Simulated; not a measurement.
# Timings for AlBH5O2F: HF and r²SCAN

AlBH5O2F has 10 atoms, and is taken here as neutral and with spin multiplicity 1. A geometry optimisation at the r²SCAN-D4/def2-SVP level (99 basis functions) finished in 37 s, on 4 threads of an Arm Neoverse V2. Every run below took under five minutes.

Neighbour distances at the start include: Al–O 1.72 Å, B–O 1.36 to 1.38 Å, Al–H 1.58 Å, F–H 0.93 Å. No bond of normal length joins AlBH4O2 and HF, which come within 2.20 Å. Geometry optimisation, computed with an electronic-structure code. Settings: def2-SVP (99 functions). r²SCAN-D4 took 37 s on 4 threads of an Arm Neoverse V2. Result: energy −520.27490 hartree, dipole 3.51 D.

Neighbour distances at the start include: Al–O 1.74 Å, B–O 1.37 Å, Al–H 1.58 Å, F–H 0.92 Å. No bond of normal length joins AlBH4O2 and HF, which come within 2.21 Å. Geometry optimisation, computed with an electronic-structure code. Settings: 6-31G* (89 functions). HF took 66 s on 1 thread of an Arm Neoverse V1. Result: energy −518.80789 hartree, dipole 5.88 D.

The r²SCAN-D4/def2-SVP run was launched with `dft run input.yaml --threads 4 --pin off --max-ram 5120MiB --backend cpu --events-out ev --progress --plain --runs-dir out`.

Times are wall-clock times, each measured once on a shared host, where other jobs can slow it. The program was a development build of December 2026, and later builds may differ in speed. Unless noted, its times include a search for a lower state from other starts. The results hold for the settings shown, and need not be converged.
